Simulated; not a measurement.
# What r²SCAN and B2PLYP cost for C16H21B

C16H21B (SMILES Cc1cccc(B2C3CC4CC(C3)CC2C4)c1) has 38 atoms, and is taken here as neutral and with spin multiplicity 1. A run at the B2PLYP/def2-TZVP level (653 basis functions) took 60 s, on 8 threads of an Arm Neoverse V2. Every run below took under five minutes.

Neighbour distances: C–C 1.40 to 1.55 Å, B–C 1.57 to 1.59 Å, C–H 1.10 to 1.11 Å. Single points, computed with an electronic-structure code. Settings: def2-TZVP (653 functions).
- PBE0-D4: 13 s on 8 threads of an Intel Xeon 6975P-C (Granite Rapids); energy −646.70932 hartree
- B2PLYP (17 frozen orbitals; no search from other starts): 60 s on 8 threads of an Arm Neoverse V2; energy −646.83324 hartree

No cost ratio is given, since the runs differ in hardware and settings.

Another geometry was used too. Neighbour distances: C–C 1.38 to 1.54 Å, B–C 1.55 to 1.58 Å, C–H 1.08 to 1.10 Å. Single point, computed with an electronic-structure code. Settings: def2-SVP (343 functions); no search from other starts. r²SCAN-D4 took 3.3 s on 8 threads of an Intel Xeon 6975P-C (Granite Rapids). Result: energy −646.39177 hartree, HOMO–LUMO gap 4.14 eV.

The B2PLYP/def2-TZVP run was launched with `dft run input.yaml --threads 8 --pin off --max-ram 27840MiB --events-out events.jsonl --progress --plain --runs-dir runs`.

Times are wall-clock times, each measured once on a shared host, where other jobs can slow it. The times of the program are those of a development build of December 2026. Unless noted, its times include a search for a lower state from other starts. Results belong to these settings; their convergence is not shown here.
